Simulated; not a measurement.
What PBE and CCSD(T) cost for C3H9NS

C3H9NS (SMILES CNCSC) has 14 atoms, and is taken here as neutral and with spin multiplicity 1. A run at the CCSD(T)/def2-TZVPP level (292 basis functions) finished in 5.2 min, on 4 threads of an AMD EPYC 7R13 (Zen 3). Every run below took under ten minutes.

Neighbour distances: C–S 1.80 to 1.85 Å, C–N 1.42 to 1.45 Å, N–H 1.01 Å, C–H 1.09 to 1.10 Å. Single points, run with an electronic-structure code. Hardware for each run: 4 threads of an AMD EPYC 7R13 (Zen 3).

Method     Basis                       Energy (hartree)  Correlation energy (hartree)  HOMO–LUMO gap (eV)  Dipole (D)  Wall time  Notes
PBE-D4     def2-TZVPP (292 functions)  −572.34831        –                             4.67                0.76        4.0 s      also forces
r²SCAN-D4  def2-TZVPP (292 functions)  −572.61338        –                             5.27                0.83        4.0 s      also forces
PBE0-D4    def2-TZVPP (292 functions)  −572.40469        –                             6.86                –           5.5 s
ωB97M-V    def2-TZVPP (292 functions)  −572.62781        –                             10.82               0.76        20 s       also forces
ωB97X-V    def2-TZVPP (292 functions)  −572.63551        –                             11.30               –           14 s
B2PLYP     def2-TZVPP (292 functions)  −572.45696        –                             –                   –           12 s       9 frozen orbitals
MP2        def2-QZVPP (568 functions)  −571.88982        −0.98527                      –                   –           31 s       9 frozen orbitals
CCSD(T)    def2-TZVPP (292 functions)  −571.90163        −1.01704                      –                   –           5.2 min    9 frozen orbitals

With matching settings and hardware, r²SCAN-D4/def2-TZVPP took about as long as PBE-D4/def2-TZVPP, and ωB97M-V/def2-TZVPP about 4.9 times as long. No ratio to PBE-D4/def2-TZVPP is drawn for the other higher levels, since the runs differ in settings.

The CCSD(T)/def2-TZVPP run was launched with:
    dft run in.yaml --threads 4 --pin off --events-out ev --progress --plain --max-ram 10444MiB

Times are wall-clock times, each measured once on a host shared with other jobs, which makes it rough. The program was a development build of December 2026, and later builds may differ in speed. Unless noted, its times include a search for a lower state from other starts. The results hold for the settings shown, and need not be converged.
